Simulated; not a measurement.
# Timings for CH2GeKLiO: PBE0, CCSD(T) and more

CH2GeKLiO has 7 atoms, and is taken here as neutral and with spin multiplicity 1. A run at the CCSD(T)/def2-SVP level (103 basis functions) took 13 s, on 2 threads of an Arm Neoverse V1. Every run below took under a minute.

Neighbour distances include: K–Ge 3.34 Å, Ge–C 1.94 Å, Li–Ge 2.56 Å, K–O 2.52 Å. Single points, computed with an electronic-structure code. Each run used 2 threads of an Arm Neoverse V1.

| Method | Basis | Energy (hartree) | Correlation energy (hartree) | HOMO–LUMO gap (eV) | Dipole (D) | Wall time | Notes |
| --- | --- | --- | --- | --- | --- | --- | --- |
| PBE0 | def2-TZVPD (202 functions) | −2798.48998 | – | 2.94 | 8.27 | 9.3 s | also forces |
| MP2 | def2-TZVPP (190 functions) | −2796.80042 | −0.87695 | – | – | 7.2 s | 16 frozen orbitals |
| CCSD(T) | def2-SVP (103 functions) | −2796.10111 | −0.65913 | – | – | 13 s | 16 frozen orbitals |

No ratio to PBE0/def2-TZVPD is drawn for MP2/def2-TZVPP or CCSD(T)/def2-SVP, since the runs differ in settings.

The CCSD(T)/def2-SVP run was launched with `dft run input.yaml --threads 2 --pin off --max-ram 4350MiB --events-out events.jsonl --progress --plain --runs-dir runs`.

Times are wall-clock times, each measured once on a host shared with other jobs, which makes it rough. The times of the program are those of a development build of December 2026. Unless noted, its times include a search for a lower state from other starts. Results belong to these settings; their convergence is not shown here.
